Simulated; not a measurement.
# C8H4Nb: results and run times by method

C8H4Nb has 13 atoms, and is taken here with a charge of −1 and with spin multiplicity 1. A run at the PBE0-D4/def2-TZVP level (312 basis functions) needed 24 s, on 4 threads of an Arm Neoverse V1. Every run below took under a minute.

Neighbour distances: Nb–C 2.07 Å, C–C 1.24 Å, C–H 1.08 Å. Single points, run with an electronic-structure code. Settings: def2-TZVP (312 functions); no search from other starts; core potential. Hardware for each run: 4 threads of an Arm Neoverse V1.

| Method | Energy (hartree) | HOMO–LUMO gap (eV) | Wall time | Notes |
| --- | --- | --- | --- | --- |
| PBE-D4 | −363.76875 | – | 11 s | started from an earlier run |
| PBE0-D4 | −363.72595 | 1.38 | 24 s |  |
| r²SCAN0-D4 | −363.86870 | 1.55 | 32 s | started from an earlier run |

No ratio to PBE-D4 is drawn for PBE0-D4 or r²SCAN0-D4, because of different settings or a start from an earlier run. The highest filled level lies above zero in at least one run, where the extra charge is then held only by the finite basis.

The PBE0-D4 run was launched with `dft run in.yaml --threads 4 --pin off --events-out ev --progress --plain --max-ram 6963MiB`.

Each time is the wall time of a single run on a shared host, where other jobs can slow it. The times of the program are those of a development build of December 2026. Results belong to these settings; their convergence is not shown here.
